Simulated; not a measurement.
CoCl2 at 8 levels of theory: results, times and hardware

CoCl2 has 3 atoms, and is taken here with a charge of +1 and with spin multiplicity 5, which need not be its ground state. A run at the CCSD(T)/def2-TZVPP level (148 basis functions) took 28 s, on 2 threads of an Intel Xeon Platinum 8559C (Emerald Rapids), building on an earlier run. Every run below took under five minutes.

Neighbour distances: Co–Cl 2.09 Å. Single points, run with an electronic-structure code. Settings: unrestricted; no search from other starts; started from an earlier run. Each one ran with 2 threads of an Intel Xeon Platinum 8559C (Emerald Rapids).

Method        Basis                       Energy (hartree)  Correlation energy (hartree)  Wall time  Notes
BLYP-D4       def2-TZVP (119 functions)   −2303.03658       –                             6.0 s
PBE-D4        def2-TZVP (119 functions)   −2302.34326       –                             6.0 s
r²SCAN-D4     def2-TZVP (119 functions)   −2302.87375       –                             13 s
BHLYP-D4      def2-TZVP (119 functions)   −2302.87238       –                             32 s
CAM-B3LYP-D4  def2-TZVP (119 functions)   −2303.02535       –                             8.5 s
ωB97M-V       def2-TZVP (119 functions)   −2302.78708       –                             2.8 min
PBE-QIDH      def2-TZVP (119 functions)   −2302.01376       –                             57 s       15 frozen orbitals
CCSD(T)       def2-TZVPP (148 functions)  −2301.19886       −1.04104                      28 s       15 frozen orbitals

No ratio to PBE-D4/def2-TZVP is drawn for the higher levels, because of different settings or a start from an earlier run. The T1 diagnostic reaches 0.078, so coupled cluster is less dependable here than usual.

The CCSD(T)/def2-TZVPP run was launched with:
    dft run in.yaml --threads 2 --pin off --events-out ev --progress --plain --max-ram 4352MiB

Each time is the wall time of a single run on a shared host, where other jobs can slow it. The times of the program are those of a development build of December 2026. The results hold for the settings shown, and need not be converged.
